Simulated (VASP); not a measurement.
# How long does HSE06 take for Cs2Os2Si?

The system is a crystal of composition Cs2Os2Si. A run at the HSE06 level (10 atoms, 2×2×2 k mesh) took 37 min in VASP, with 1 MPI rank on an AMD EPYC (Zen 5).

Cell: 10 atoms, space group Ibam, edges of 6.187, 8.438 and 8.438 Å, angles of 69.1°, 111.5° and 68.5°, 31.38 Å³ per atom. Single points with forces and stress, run with VASP 6.6.1. Settings: plane waves to 520 eV with PAW (Cs_sv, Os, Si); no spin polarisation.

| Method | k mesh | Gap (eV) | Pressure (GPa) | Largest force (eV/Å) | Wall time | Hardware | Notes |
| --- | --- | --- | --- | --- | --- | --- | --- |
| PBE | 6×6×6 | none | 2.3 | 0.203 | 25 min | 1 MPI rank, virtual AMD Turin |  |
| HSE06 | 2×2×2 | 0.02 | 0.4 | 0.601 | 37 min | 1 MPI rank, AMD EPYC (Zen 5) | PRECFOCK = Fast |

No ratio is drawn from the two times, since the runs differ in hardware and settings. The time of HSE06 includes a first step with PBE, which took 98 s. A busy host probably lengthened the run of PBE.

Each step of the HSE06 run was launched with `mpirun -np 1 vasp_std > vasp.out`.

Each time is the wall time of a single run on a host shared with other jobs, which makes it rough. Gaps are read on the k mesh, which can miss the band edges. The results hold for the settings shown, and need not be converged.
